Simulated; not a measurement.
CaCu2O3: results and run times by method

The system is a crystal of composition CaCu2O3. A relaxation of cell and atoms at the r²SCAN level (12 atoms, 6×3×7 k mesh) finished in 2.3 min, on 4 threads of an Intel Xeon Platinum 8259CL (Cascade Lake). Every run below took under ten minutes.

Starting cell: 12 atoms, space group Pmmn, edges of 4.110, 9.850 and 3.470 Å, angles of 90°, 11.71 Å³ per atom. Relaxations of cell and atoms, computed with an electronic-structure code. Settings: no spin polarisation.

Method  Basis                         k mesh  Relaxed volume (Å³/atom)  Gap (eV)  Wall time  Hardware
PBE     PAW, 420 eV                   4×2×6   12.81                     none      5.3 min    1 thread, Intel Xeon at 2.5 GHz (Skylake/Cascade Lake)
r²SCAN  PAW (an earlier set), 500 eV  6×3×7   12.21                     none      2.3 min    4 threads, Intel Xeon Platinum 8259CL (Cascade Lake)

No cost ratio is given, since the runs differ in hardware and settings.

The r²SCAN run was launched with:
    dft run input.yaml --threads 4 --pin off --max-ram 10240MiB --backend cpu --events-out ev --progress --plain --runs-dir out

Each time is the wall time of a single run on a shared host, where other jobs can slow it. The program was a development build of December 2026, and later builds may differ in speed. The results hold for the settings shown, and need not be converged.
